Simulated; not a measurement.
# CHAlFO: results and run times by method

CHAlFO (SMILES [F][AlH-]1[C][O]1) has 5 atoms, and is taken here with a charge of −1 and with spin multiplicity 3, which need not be its ground state. A run at the r²SCAN-D4/def2-SVPD level (98 basis functions) finished in 9.0 s, on 1 thread of an Intel Xeon at 2.5 GHz (Skylake/Cascade Lake).

Neighbour distances include: Al–F 1.71 Å, Al–O 1.77 Å, Al–C 1.91 Å, C–O 1.41 Å. Single points, run with an electronic-structure code. Settings: unrestricted. Each one ran with 1 thread of an Intel Xeon at 2.5 GHz (Skylake/Cascade Lake).

| Method | Basis | Energy (hartree) | Wall time | Notes |
| --- | --- | --- | --- | --- |
| r²SCAN-D4 | def2-SVPD (98 functions) | −455.87510 | 9.0 s | no search from other starts |
| HF | STO-3G (25 functions) | −448.66503 | 0.94 s |  |

No ratio is drawn from the two times, since the runs differ in settings.

The r²SCAN-D4/def2-SVPD run was launched with `dft run input.yaml --threads 1 --pin off --max-ram 2610MiB --events-out events.jsonl --progress --plain --runs-dir runs`.

Each time is the wall time of a single run on a shared host, where other jobs can slow it. The times of the program are those of a development build of December 2026. Unless noted, its times include a search for a lower state from other starts. Results belong to these settings; their convergence is not shown here.
